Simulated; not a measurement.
# Timings for CH3FOSn: LDA, CCSD(T) and more

CH3FOSn has 7 atoms, and is taken here as neutral and with spin multiplicity 1. A run at the CCSD(T)/def2-TZVPP level (185 basis functions) finished in 2.0 min, on 2 threads of an Arm Neoverse V1. Every run below took under five minutes.

Neighbour distances include: Sn–F 1.99 Å, Sn–O 2.40 Å, C–O 1.21 Å, Sn–H 1.78 Å. Single points, computed with an electronic-structure code. Settings: core potential. Hardware for each run: 2 threads of an Arm Neoverse V1.

| Method | Basis | Energy (hartree) | Correlation energy (hartree) | HOMO–LUMO gap (eV) | Dipole (D) | Wall time | Notes |
| --- | --- | --- | --- | --- | --- | --- | --- |
| LDA | def2-TZVPP (185 functions) | −427.49809 | – | 1.71 | – | 1.3 s |  |
| BLYP-D4 | def2-TZVPP (185 functions) | −429.31838 | – | 1.82 | – | 2.1 s |  |
| B97M-V | def2-TZVPP (185 functions) | −429.32517 | – | 2.25 | – | 11 s |  |
| r²SCAN-D4 | def2-TZVPP (185 functions) | −429.36121 | – | 2.22 | 2.98 | 5.5 s | also forces |
| HSE06-D4 | def2-TZVPP (185 functions) | −429.15172 | – | 3.17 | – | 3.3 s |  |
| PBE0-D4 | def2-TZVPP (185 functions) | −429.16335 | – | 3.95 | – | 2.8 s |  |
| r²SCANh-D4 | def2-TZVPP (185 functions) | −429.33503 | – | 3.03 | – | 5.5 s |  |
| PBE-QIDH | def2-TZVPP (185 functions) | −428.93021 | – | – | – | 6.5 s | 7 frozen orbitals |
| MP2 | def2-QZVPP (343 functions) | −428.61450 | −1.22803 | – | – | 17 s | 7 frozen orbitals |
| RPA@PBE | def2-TZVPP (185 functions) | −428.75788 | −1.44991 | – | – | 8.0 s | 7 frozen orbitals |
| CCSD(T) | def2-TZVPP (185 functions) | −428.37488 | −1.00116 | – | – | 2.0 min | 7 frozen orbitals |

On like hardware and at like settings, PBE-QIDH/def2-TZVPP took about 5.0 times as long as LDA/def2-TZVPP, RPA@PBE/def2-TZVPP about 6.2 times and CCSD(T)/def2-TZVPP about 91 times. No ratio to LDA/def2-TZVPP is drawn for r²SCAN-D4/def2-TZVPP or MP2/def2-QZVPP, since the runs differ in settings.

The CCSD(T)/def2-TZVPP run was launched with `dft run in.yaml --threads 2 --pin off --events-out ev --progress --plain --max-ram 4352MiB`.

Times are wall-clock times, each measured once on a shared host, where other jobs can slow it. The program was a development build of December 2026, and later builds may differ in speed. Unless noted, its times include a search for a lower state from other starts. The results hold for the settings shown, and need not be converged.
